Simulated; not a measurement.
# C3H5FGeN2 at 3 levels of theory: results, times and hardware

C3H5FGeN2 (SMILES Fc1n[nH]c[c]1[GeH3]) has 12 atoms, and is taken here as neutral and with spin multiplicity 1. A run at the CCSD(T)/def2-SVP level (141 basis functions) needed 89 s, on 2 threads of an Intel Xeon at 2.5 GHz (Skylake/Cascade Lake).

Neighbour distances include: Ge–C 1.93 Å, C–F 1.32 Å, N–N 1.34 Å, C–N 1.31 to 1.35 Å. Single points, computed with an electronic-structure code. Each run used 2 threads of an Intel Xeon at 2.5 GHz (Skylake/Cascade Lake).

| Method | Basis | Energy (hartree) | Correlation energy (hartree) | Wall time | Notes |
| --- | --- | --- | --- | --- | --- |
| MP2 | def2-TZVPP (304 functions) | −2401.68455 | −1.37921 | 34 s | 15 frozen orbitals |
| CCSD(T) | def2-SVP (141 functions) | −2400.86027 | −1.19781 | 89 s | 15 frozen orbitals |

No cost ratio is given, since the runs differ in settings.

Another geometry was used too. Neighbour distances include: Ge–C 1.93 Å, C–F 1.33 Å, N–N 1.33 Å, C–N 1.31 to 1.35 Å. Single point, computed with an electronic-structure code. Settings: def2-SVP (141 functions); no search from other starts. r²SCAN-D4 took 12 s on 2 threads of an Intel Xeon at 2.5 GHz (Skylake/Cascade Lake). Result: energy −2402.96525 hartree, HOMO–LUMO gap 5.82 eV.

The CCSD(T)/def2-SVP run was launched with `dft run input.yaml --threads 2 --pin off --max-ram 5220MiB --events-out events.jsonl --progress --plain --runs-dir runs`.

Each time is the wall time of a single run on a shared host, where other jobs can slow it. The times of the program are those of a development build of December 2026. Unless noted, its times include a search for a lower state from other starts. The results hold for the settings shown, and need not be converged.
